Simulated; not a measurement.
# The cost of calculations on Ge2S2

Ge2S2 has 4 atoms, and is taken here with a charge of −1 and with spin multiplicity 2. A run at the PBE0-D4/def2-TZVPD level (200 basis functions) needed 8.5 s, on 4 threads of an Arm Neoverse V1. Every run below took under a minute.

Neighbour distances: Ge–Ge 2.98 Å, Ge–S 2.28 Å. Single points, computed with an electronic-structure code. Settings: def2-TZVPD (200 functions); unrestricted; no search from other starts. Each run used 4 threads of an Arm Neoverse V1.

| Method | Energy (hartree) | Wall time | Notes |
| --- | --- | --- | --- |
| PBE-D4 | −4949.62875 | 3.7 s | started from an earlier run |
| r²SCAN-D4 | −4950.50873 | 10 s | started from an earlier run |
| PBE0-D4 | −4949.78300 | 8.5 s |  |

No ratio to PBE-D4 is drawn for r²SCAN-D4 or PBE0-D4, because of different settings or a start from an earlier run. The highest filled level lies above zero in at least one run, where the extra charge is then held only by the finite basis.

The PBE0-D4 run was launched with `dft run in.yaml --threads 4 --pin off --events-out ev --progress --plain --max-ram 4787MiB`.

Each time is the wall time of a single run on a host shared with other jobs, which makes it rough. The program was a development build of December 2026, and later builds may differ in speed. Results belong to these settings; their convergence is not shown here.
